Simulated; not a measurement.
LaNiBN at 2 levels of theory: results, times and hardware

The system is a crystal of composition LaNiBN. A run at the r²SCAN level (8 atoms, 12×12×4 k mesh) needed 79 s, on 1 thread of an Arm Neoverse V1.

Starting cell: 8 atoms, space group P-3m1, edges of 4.175, 4.175 and 9.800 Å, angles of 90°, 90° and 120°, 18.49 Å³ per atom. Relaxation of cell and atoms, run with an electronic-structure code. Settings: plane waves to 420 eV with PAW; a 12×12×4 k mesh; no spin polarisation. PBE took 5.9 min on 1 thread of an Arm Neoverse V1. Result: relaxed volume 19.02 Å³/atom, no gap.

Another cell: 8 atoms, space group P-3m1, edges of 4.176, 4.176 and 10.074 Å, angles of 90°, 90° and 120°, 19.02 Å³ per atom. Single point with forces and stress, computed with an electronic-structure code. Settings: plane waves to 500 eV with PAW; a 12×12×4 k mesh; no spin polarisation. r²SCAN took 79 s on 1 thread of an Arm Neoverse V1. Result: no gap, pressure −1.0 GPa, largest force 0.337 eV/Å.

The r²SCAN run was launched with:
    dft run input.yaml --threads 1 --pin off --max-ram 2560MiB --backend cpu --events-out ev --progress --plain --runs-dir out

Each time is the wall time of a single run on a shared host, where other jobs can slow it. The times of the program are those of a development build of December 2026. The results hold for the settings shown, and need not be converged.
